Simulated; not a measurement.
# Li2CoCl4: results and run times by method

The system is a crystal of composition Li2CoCl4. A run at the r²SCAN level (7 atoms, 4×4×8 k mesh) took 11 min, on 2 threads of an Arm Neoverse N1.

Cell: 7 atoms, space group Cmmm, edges of 6.104, 6.104 and 3.589 Å, angles of 90°, 90° and 107.3°, 18.25 Å³ per atom. Single points with forces and stress, run with an electronic-structure code. Settings: spin-polarised.

| Method | Basis | k mesh | Gap (eV) | Pressure (GPa) | Largest force (eV/Å) | Net moment (μB) | Wall time | Hardware | Notes |
| --- | --- | --- | --- | --- | --- | --- | --- | --- | --- |
| PBE | PAW, 500 eV | 4×4×8 | 0.32 | 3.7 | 0.744 | 3.00 | 19 min | 2 threads, Arm Neoverse N1 | also Bader charges, populations and fields on a grid |
| PBEsol | PAW, 420 eV | 5×5×8 | 0.17 | 0.8 | 0.480 | 3.00 | 86 s | 4 threads, Arm Neoverse V1 | also bands on a path and band characters |
| r²SCAN | PAW, 500 eV | 4×4×8 | 1.61 | 3.1 | 0.801 | 3.00 | 11 min | 2 threads, Arm Neoverse N1 | also Bader charges, populations and fields on a grid |

No ratio to PBE is drawn for r²SCAN, since the runs differ in settings. From PBE to r²SCAN the gap goes from 0.32 to 1.61 eV.

The r²SCAN run was launched with `dft run input.yaml --threads 2 --pin off --max-ram 4096MiB --backend cpu --events-out ev --progress --plain --runs-dir out`.

Times are wall-clock times, each measured once on a shared host, where other jobs can slow it. The times of the program are those of a development build of December 2026. With spin, its times can include a search for a lower state. Gaps are read on the k mesh, which can miss the band edges. The results hold for the settings shown, and need not be converged.
